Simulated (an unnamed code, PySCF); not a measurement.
# Timings for C4H7NO2Si: r²SCAN and more

C4H7NO2Si (SMILES N#CC1(O[SiH2]O)CC1) has 15 atoms, and is taken here as neutral and with spin multiplicity 1. An NMR calculation at the PBE0/pcSseg-1 level (178 basis functions) finished in PySCF.

Neighbour distances include: Si–O 1.61 to 1.64 Å, C–O 1.38 Å, C–N 1.14 Å, C–C 1.43 to 1.51 Å. Single points, computed with the unnamed code. Hardware for each run: 4 threads of an Arm Neoverse V1.

| Method | Basis | Energy (hartree) | Wall time | Notes |
| --- | --- | --- | --- | --- |
| r²SCAN-D4 | def2-SVP (151 functions) | −650.75596 | 2.2 s | no search from other starts |
| HF | STO-3G (51 functions) | −640.69637 | 0.22 s |  |

No cost ratio is given, since the runs differ in settings.

Another geometry was used too. Neighbour distances include: Si–O 1.62 to 1.63 Å, C–O 1.38 Å, C–N 1.15 Å, C–C 1.43 to 1.51 Å. NMR calculation with field gradients, computed with PySCF 2.14.0 (with in-house routines). Settings: pcSseg-1 (178 functions); density fitting; PBE0. Result: mean C shielding 134.7 ppm, mean H shielding 29.32 ppm, HOMO–LUMO gap 8.29 eV.

The r²SCAN-D4/def2-SVP run was launched with `dft run input.yaml --threads 4 --pin off --max-ram 7830MiB --events-out events.jsonl --progress --plain --runs-dir runs`.

Each time is the wall time of a single run on a shared host, where other jobs can slow it. The times of the unnamed code are those of a development build of December 2026. Unless noted, its times include a search for a lower state from other starts. Results belong to these settings; their convergence is not shown here.
